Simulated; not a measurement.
# The cost of calculations on CH6Cl2Si2

CH6Cl2Si2 (SMILES Cl[SiH2]C[SiH2]Cl) has 11 atoms, and is taken here as neutral and with spin multiplicity 1. A run at the CCSD(T)/def2-TZVPP level (283 basis functions) took 4.3 min, on 4 threads of an Arm Neoverse V2. Every run below took under five minutes.

Neighbour distances: Si–Cl 2.06 Å, Si–C 1.86 Å, Si–H 1.48 Å, C–H 1.09 to 1.10 Å. Single points, computed with an electronic-structure code. Each run used 4 threads of an Arm Neoverse V2.

| Method | Basis | Energy (hartree) | Correlation energy (hartree) | HOMO–LUMO gap (eV) | Dipole (D) | Wall time | Notes |
| --- | --- | --- | --- | --- | --- | --- | --- |
| PBE-D4 | def2-TZVPP (283 functions) | −1540.54734 | – | 6.35 | 1.51 | 3.5 s | also forces |
| r²SCAN-D4 | def2-TZVPP (283 functions) | −1541.14535 | – | 7.06 | 1.56 | 7.0 s | also forces |
| PBE0-D4 | def2-TZVPP (283 functions) | −1540.69207 | – | 8.54 | – | 7.5 s |  |
| ωB97M-V | def2-TZVPP (283 functions) | −1541.16538 | – | 12.50 | 1.56 | 22 s | also forces |
| ωB97X-V | def2-TZVPP (283 functions) | −1541.04542 | – | 12.97 | – | 16 s |  |
| B2PLYP | def2-TZVPP (283 functions) | −1540.73803 | – | – | – | 11 s | 21 frozen orbitals |
| MP2 | def2-QZVPP (517 functions) | −1539.32878 | −0.86880 | – | – | 41 s | 21 frozen orbitals |
| CCSD(T) | def2-TZVPP (283 functions) | −1539.32121 | −0.90682 | – | – | 4.3 min | 21 frozen orbitals |

At the same numerical settings on the same kind of machine, r²SCAN-D4/def2-TZVPP took about 2.0 times as long as PBE-D4/def2-TZVPP, and ωB97M-V/def2-TZVPP about 6.3 times. No ratio to PBE-D4/def2-TZVPP is drawn for the other higher levels, since the runs differ in settings.

The CCSD(T)/def2-TZVPP run was launched with `dft run in.yaml --threads 4 --pin off --events-out ev --progress --plain --max-ram 10444MiB`.

Each time is the wall time of a single run on a host shared with other jobs, which makes it rough. The program was a development build of December 2026, and later builds may differ in speed. Unless noted, its times include a search for a lower state from other starts. Results belong to these settings; their convergence is not shown here.
